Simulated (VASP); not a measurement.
Timings for ZnSe: PBE and PBE0

The system is a crystal of composition ZnSe. A run at the PBE0 level (2 atoms, 2×2×2 k mesh) needed 62 s in VASP, with 1 MPI rank on an AMD EPYC 7R13 (Zen 3).

Cell: 2 atoms, space group Cm, edges of 4.009 Å, angles of 60°, 22.79 Å³ per atom. Single points with forces and stress, run with VASP 6.6.1. Settings: a 2×2×2 k mesh; no spin polarisation. Hardware for each run: 1 MPI rank on an AMD EPYC 7R13 (Zen 3).

Method  Basis                 Gap (eV)  Pressure (GPa)  Largest force (eV/Å)  Wall time
PBE     PAW (Se, Zn), 500 eV  1.07      8.3             0.463                 9.3 s
PBE0    PAW (Se, Zn), 400 eV  3.33      6.1             0.466                 62 s

No ratio is drawn from the two times, since the runs differ in settings. The time of PBE0 includes a first step with PBE, which took 5.6 s.

Each step of the PBE0 run was launched with:
    mpirun -np 1 vasp_std > vasp.out

Times are wall-clock times, each measured once on a shared host, where other jobs can slow it. Gaps are read on the k mesh, which can miss the band edges. The 2×2×2 mesh is coarse, and a denser one would cost more. The results hold for the settings shown, and need not be converged.
